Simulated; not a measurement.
How long does CCSD(T) take for C3H3O?

C3H3O (SMILES [C+]#COC) has 7 atoms, and is taken here with a charge of +1 and with spin multiplicity 1. A run at the CCSD(T)/def2-TZVPP level (166 basis functions) finished in 33 s, on 2 threads of an Arm Neoverse V1. Every run below took under a minute.

Neighbour distances: C–O 1.20 to 1.51 Å, C–C 1.36 Å, C–H 1.09 Å. Single points, computed with an electronic-structure code. Settings: def2-TZVPP (166 functions). Each one ran with 2 threads of an Arm Neoverse V1.

Method     Energy (hartree)  Correlation energy (hartree)  HOMO–LUMO gap (eV)  Wall time  Notes
PBE-D4     −190.61772        –                             –                   2.6 s
r²SCAN-D4  −190.73124        –                             –                   4.3 s
B3LYP-D4   −190.85371        –                             –                   2.2 s
PBE0-D4    −190.61574        –                             2.59                2.3 s
ωB97M-V    −190.77800        –                             –                   17 s
CCSD(T)    −190.46525        −0.70931                      –                   33 s       4 frozen orbitals

At the same numerical settings on the same kind of machine, r²SCAN-D4 took about 1.7 times as long as PBE-D4, ωB97M-V about 6.4 times and CCSD(T) about 13 times.

The CCSD(T) run was launched with:
    dft run in.yaml --threads 2 --pin off --events-out ev --progress --plain --max-ram 4352MiB

Times are wall-clock times, each measured once on a shared host, where other jobs can slow it. The times of the program are those of a development build of December 2026. Unless noted, its times include a search for a lower state from other starts. Results belong to these settings; their convergence is not shown here.
